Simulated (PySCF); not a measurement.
# What BLYP and CAM-B3LYP cost for TaF4

TaF4 has 5 atoms, and is taken here with a charge of +1 and with spin multiplicity 1. A run at the CAM-B3LYP level (88 basis functions) took 3.9 s in PySCF, on 2 threads of an Arm Neoverse V1, building on an earlier run. Every run below took under ten seconds.

Neighbour distances: Ta–F 1.82 Å. Single points with forces, run with PySCF 2.14.0. Settings: Ta def2-SVP with ECP60, F def2-SVP (88 functions); density fitting; started from an earlier run. Each one ran with 2 threads of an Arm Neoverse V1.

| Method | Energy (hartree) | HOMO–LUMO gap (eV) | Wall time |
| --- | --- | --- | --- |
| BLYP | −456.02212 | 7.25 | 3.3 s |
| BP86 | −456.14614 | 7.25 | 3.2 s |
| TPSS | −456.08660 | 7.45 | 4.7 s |
| CAM-B3LYP | −455.89711 | 12.80 | 3.9 s |

No ratio to BLYP is drawn for TPSS or CAM-B3LYP, because of a start from an earlier run.

The CAM-B3LYP run was launched with `OMP_NUM_THREADS=2 python run.py`.

Times are wall-clock times, each measured once on a host shared with other jobs, which makes it rough. Results belong to these settings; their convergence is not shown here.
